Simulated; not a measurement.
# C2H6O3Si: results and run times by method

C2H6O3Si (SMILES C1OCO[SiH2]O1) has 12 atoms, and is taken here as neutral and with spin multiplicity 1. A run at the r²SCAN-D4/def2-SVP level (118 basis functions) needed 2.5 s, on 2 threads of an Intel Xeon at 2.7 GHz. Every run below took under ten seconds.

Neighbour distances: Si–O 1.64 Å, C–O 1.39 Å, Si–H 1.45 Å, C–H 1.10 to 1.11 Å. Single points, run with an electronic-structure code. Hardware for each run: 2 threads of an Intel Xeon at 2.7 GHz.
- r²SCAN-D4 (def2-SVP, 118 functions; no search from other starts): 2.5 s; energy −594.52715 hartree
- HF (STO-3G, 40 functions): 0.47 s; energy −585.48644 hartree

No ratio is drawn from the two times, since the runs differ in settings.

The r²SCAN-D4/def2-SVP run was launched with `dft run input.yaml --threads 2 --pin off --max-ram 4350MiB --events-out events.jsonl --progress --plain --runs-dir runs`.

Each time is the wall time of a single run on a shared host, where other jobs can slow it. The times of the program are those of a development build of December 2026. Unless noted, its times include a search for a lower state from other starts. Results belong to these settings; their convergence is not shown here.
